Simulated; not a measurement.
# How long does r²SCAN take for CH5ClSi2?

CH5ClSi2 has 9 atoms, and is taken here with a charge of +1 and with spin multiplicity 2. A run at the r²SCAN-D3(BJ)-ATM/6-31G level (58 basis functions) finished in 3.7 s, on 2 threads of an Arm Neoverse V2.

Neighbour distances include: Si–Cl 2.05 Å, Si–Si 2.24 Å, Si–C 1.88 to 1.91 Å, Si–H 1.48 Å. Single points with forces, computed with an electronic-structure code. Settings: unrestricted; density fitting. Each one ran with 2 threads of an Arm Neoverse V2.
- BLYP (def2-SVPD, 135 functions): 4.4 s; energy −1079.59622 hartree
- r²SCAN-D3(BJ)-ATM (6-31G, 58 functions): 3.7 s; energy −1079.71869 hartree

No ratio is drawn from the two times, since the runs differ in settings.

The r²SCAN-D3(BJ)-ATM/6-31G run was launched with `dft run in.yaml --threads 2 --pin off --events-out ev --progress --plain --max-ram 4352MiB`.

Each time is the wall time of a single run on a host shared with other jobs, which makes it rough. The times of the program are those of a development build of December 2026. Unless noted, its times include a search for a lower state from other starts. Results belong to these settings; their convergence is not shown here.
